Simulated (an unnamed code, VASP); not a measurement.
CdZn5Se6 at 4 levels of theory: results, times and hardware

The system is an interface cell of composition CdZn5Se6. A run at the HSE06 level (12 atoms, 4×4×1 k mesh) finished in 67 min in VASP, with 1 MPI rank on an Intel Xeon (Emerald Rapids).

Cell: 12 atoms, edges of 3.983, 3.983 and 17.421 Å, angles of 90°. Single points with forces and stress, computed with VASP 6.6.1. Settings: no spin polarisation.

Method  Basis                     k mesh  Gap (eV)  Largest force (eV/Å)  Wall time  Hardware                                               Notes
PBEsol  PAW (Cd, Se, Zn), 400 eV  6×6×1   1.03      0.022                 7.4 min    1 MPI rank, Intel Xeon Platinum 8259CL (Cascade Lake)
r²SCAN  PAW (Cd, Se, Zn), 440 eV  4×4×1   1.70      0.084                 5.4 min    1 MPI rank, Intel Xeon                                 also fields on a grid
HSE06   PAW (Cd, Se, Zn), 400 eV  4×4×1   2.24      0.028                 67 min     1 MPI rank, Intel Xeon (Emerald Rapids)                PRECFOCK = Fast

No ratio to PBEsol is drawn for r²SCAN or HSE06, since the runs differ in hardware and settings. The times of r²SCAN and HSE06 include a first step with PBE, which took 1.8 min and 1.7 min.

Another structure of this composition: 12 atoms, edges of 3.977, 3.977 and 20.077 Å, angles of 90°, 90° and 120°. Single point with forces, populations and analysis of states, run with the unnamed code. Settings: plane waves to 420 eV with fully relativistic PAW; a 4×4×1 k mesh; noncollinear spin. HSE06+SOC result: gap 1.88 eV, largest force 0.055 eV/Å.

Each step of the HSE06 run was launched with:
    mpirun -np 1 vasp_std > vasp.out

Each time is the wall time of a single run on a host shared with other jobs, which makes it rough. The unnamed code was a development build of December 2026. Gaps lie between the cell's highest filled and lowest empty level on the k mesh. The results hold for the settings shown, and need not be converged.
